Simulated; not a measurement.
How long does r²SCAN take for C4H5NO2S2?

C4H5NO2S2 (SMILES CS(=O)(=O)c1ccns1) has 14 atoms, and is taken here as neutral and with spin multiplicity 1. A run at the r²SCAN-D4/def2-SVP level (159 basis functions) finished in 3.3 s, on 4 threads of an Arm Neoverse V1.

Neighbour distances include: S–O 1.43 Å, N–S 1.63 Å, C–S 1.71 to 1.81 Å, C–N 1.31 Å. Single points, computed with an electronic-structure code. Each one ran with 4 threads of an Arm Neoverse V1.

Method     Basis                     Energy (hartree)  Wall time  Notes
r²SCAN-D4  def2-SVP (159 functions)  −1156.16544       3.3 s      no search from other starts
HF         STO-3G (58 functions)     −1139.86946       0.34 s

No cost ratio is given, since the runs differ in settings.

The r²SCAN-D4/def2-SVP run was launched with:
    dft run input.yaml --threads 4 --pin off --max-ram 7830MiB --events-out events.jsonl --progress --plain --runs-dir runs

Times are wall-clock times, each measured once on a shared host, where other jobs can slow it. The program was a development build of December 2026, and later builds may differ in speed. Unless noted, its times include a search for a lower state from other starts. Results belong to these settings; their convergence is not shown here.
